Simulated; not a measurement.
Timings for BSi2NH6Cl2: r²SCAN, CCSD(T) and more

BSi2NH6Cl2 (SMILES BN([SiH3])[SiH](Cl)Cl) has 12 atoms, and is taken here as neutral and with spin multiplicity 1. A run at the CCSD(T)/def2-SVP level (130 basis functions) needed 17 s, on 2 threads of an Arm Neoverse V2.

Neighbour distances include: Si–Cl 2.06 Å, Si–N 1.74 to 1.79 Å, B–N 1.42 Å, Si–H 1.48 to 1.49 Å. Single points, computed with an electronic-structure code. Each one ran with 2 threads of an Arm Neoverse V2.

Method   Basis                       Energy (hartree)  Correlation energy (hartree)  HOMO–LUMO gap (eV)  Dipole (D)  Wall time  Notes
PBE0     def2-SVPD (190 functions)   −1581.60203       –                             7.91                0.87        9.0 s      also forces
MP2      def2-TZVPP (314 functions)  −1580.69417       −0.92934                      –                   –           11 s       22 frozen orbitals
CCSD(T)  def2-SVP (130 functions)    −1579.94466       −0.80007                      –                   –           17 s       22 frozen orbitals

No ratio to PBE0/def2-SVPD is drawn for MP2/def2-TZVPP or CCSD(T)/def2-SVP, since the runs differ in settings.

Another geometry was used too. Neighbour distances include: Si–Cl 2.00 to 2.01 Å, Si–N 1.75 to 1.77 Å, B–N 1.41 Å, Si–H 1.45 to 1.46 Å. Single point, run with an electronic-structure code. Settings: def2-SVP (130 functions); no search from other starts. r²SCAN-D4 took 3.3 s on 2 threads of an Arm Neoverse V2. Result: energy −1582.06985 hartree, HOMO–LUMO gap 6.50 eV.

The CCSD(T)/def2-SVP run was launched with:
    dft run input.yaml --threads 2 --pin off --max-ram 6090MiB --events-out events.jsonl --progress --plain --runs-dir runs

Each time is the wall time of a single run on a shared host, where other jobs can slow it. The program was a development build of December 2026, and later builds may differ in speed. Unless noted, its times include a search for a lower state from other starts. The results hold for the settings shown, and need not be converged.
